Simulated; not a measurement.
# Sn2H6OF at 2 levels of theory: results, times and hardware

Sn2H6OF has 10 atoms, and is taken here with a charge of +1 and with spin multiplicity 1. A run at the r²SCAN-D4/def2-SVP level (110 basis functions) needed 2.1 s, on 2 threads of an Intel Xeon Platinum 8259CL (Cascade Lake).

Neighbour distances: Sn–F 1.97 Å, Sn–O 2.02 Å, Sn–H 1.67 to 1.97 Å, O–H 0.96 Å. No bond of normal length joins SnH3OF, SnH, H and H, which come within 0.87 Å. Single points, computed with an electronic-structure code. Each one ran with 2 threads of an Intel Xeon Platinum 8259CL (Cascade Lake).

| Method | Basis | Energy (hartree) | HOMO–LUMO gap (eV) | Wall time | Notes |
| --- | --- | --- | --- | --- | --- |
| r²SCAN-D4 | def2-SVP (110 functions) | −606.91742 | 2.32 | 2.1 s | no search from other starts; core potential |
| HF | STO-3G (70 functions) | −12101.71523 | – | 1.5 s |  |

No ratio is drawn from the two times, since the runs differ in settings.

The r²SCAN-D4/def2-SVP run was launched with `dft run input.yaml --threads 2 --pin off --max-ram 4350MiB --events-out events.jsonl --progress --plain --runs-dir runs`.

Times are wall-clock times, each measured once on a host shared with other jobs, which makes it rough. The times of the program are those of a development build of December 2026. Unless noted, its times include a search for a lower state from other starts. Results belong to these settings; their convergence is not shown here.
